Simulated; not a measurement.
# BeAl35N36H at 3 levels of theory: results, times and hardware

The system is a supercell of composition BeAl35N36H. A run at the HSE06 level (73 atoms, 1×1×1 shifted k mesh) finished in 44 s, on 8 threads of an Intel Xeon Platinum 8488C (Sapphire Rapids), building on an earlier run.

Cell: 73 atoms, edges of 9.389, 9.389 and 10.035 Å, angles of 90°, 90° and 120°, 10.49 Å³ per atom. Single points with forces, computed with an electronic-structure code. Settings: no spin polarisation. Each one ran with 8 threads of an Intel Xeon Platinum 8488C (Sapphire Rapids).
- PBE (plane waves to 420 eV with PAW (an earlier set); 2×2×2 shifted mesh; started from an earlier run; also populations and analysis of states): 13 s; gap 4.85 eV, largest force 0.108 eV/Å
- r²SCAN (plane waves to 500 eV with PAW (an earlier set); 1×1×1 shifted mesh): 5.9 s; gap 5.99 eV, largest force 0.429 eV/Å
- HSE06 (plane waves to 420 eV with PAW (an earlier set); 1×1×1 shifted mesh; started from an earlier run; also populations and analysis of states): 44 s; gap 6.69 eV, largest force 0.503 eV/Å

No ratio to PBE is drawn for r²SCAN or HSE06, since the runs differ in settings.

The HSE06 run was launched with `dft run input.yaml --threads 8 --pin off --max-ram 19783MiB --backend cpu --events-out ev --progress --plain --runs-dir out`.

Times are wall-clock times, each measured once on a shared host, where other jobs can slow it. The program was a development build of December 2026, and later builds may differ in speed. Gaps lie between the cell's highest filled and lowest empty level on the k mesh. The 1×1×1 mesh is coarse, and a denser one would cost more. The results hold for the settings shown, and need not be converged.
